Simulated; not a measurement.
The cost of calculations on CH9GeNSi

CH9GeNSi (SMILES C[NH][GeH2][SiH3]) has 13 atoms, and is taken here as neutral and with spin multiplicity 1. A run at the CCSD(T)/def2-TZVPP level (278 basis functions) finished in 78 s, on 4 threads of an AMD EPYC 9R45 (Zen 5). Every run below took under five minutes.

Neighbour distances include: Ge–Si 2.40 Å, Ge–N 1.85 Å, C–N 1.45 Å, Ge–H 1.54 Å. Single points, computed with an electronic-structure code. Hardware for each run: 4 threads of an AMD EPYC 9R45 (Zen 5).

Method     Basis                       Energy (hartree)  Correlation energy (hartree)  HOMO–LUMO gap (eV)  Dipole (D)  Wall time  Notes
PBE-D4     def2-TZVPP (278 functions)  −2464.21299       –                             4.39                0.80        1.1 s      also forces
r²SCAN-D4  def2-TZVPP (278 functions)  −2464.71353       –                             4.91                0.81        1.8 s      also forces
B3LYP-D4   def2-TZVPP (278 functions)  −2464.90078       –                             6.07                0.80        2.2 s      also forces
PBE0-D4    def2-TZVPP (278 functions)  −2464.31230       –                             6.49                –           1.4 s
ωB97X-V    def2-TZVPP (278 functions)  −2464.54396       –                             10.78               –           3.2 s
B2PLYP     def2-TZVPP (278 functions)  −2464.22705       –                             –                   –           2.5 s      16 frozen orbitals
MP2        def2-QZVPP (543 functions)  −2463.03843       −1.08435                      –                   –           10 s       16 frozen orbitals
CCSD(T)    def2-TZVPP (278 functions)  −2462.76523       −0.86701                      –                   –           78 s       16 frozen orbitals

On like hardware and at like settings, r²SCAN-D4/def2-TZVPP took about 1.6 times as long as PBE-D4/def2-TZVPP, and B3LYP-D4/def2-TZVPP about 2.0 times. No ratio to PBE-D4/def2-TZVPP is drawn for the other higher levels, since the runs differ in settings.

The CCSD(T)/def2-TZVPP run was launched with:
    dft run in.yaml --threads 4 --pin off --events-out ev --progress --plain --max-ram 10444MiB

Times are wall-clock times, each measured once on a shared host, where other jobs can slow it. The program was a development build of December 2026, and later builds may differ in speed. Unless noted, its times include a search for a lower state from other starts. Results belong to these settings; their convergence is not shown here.
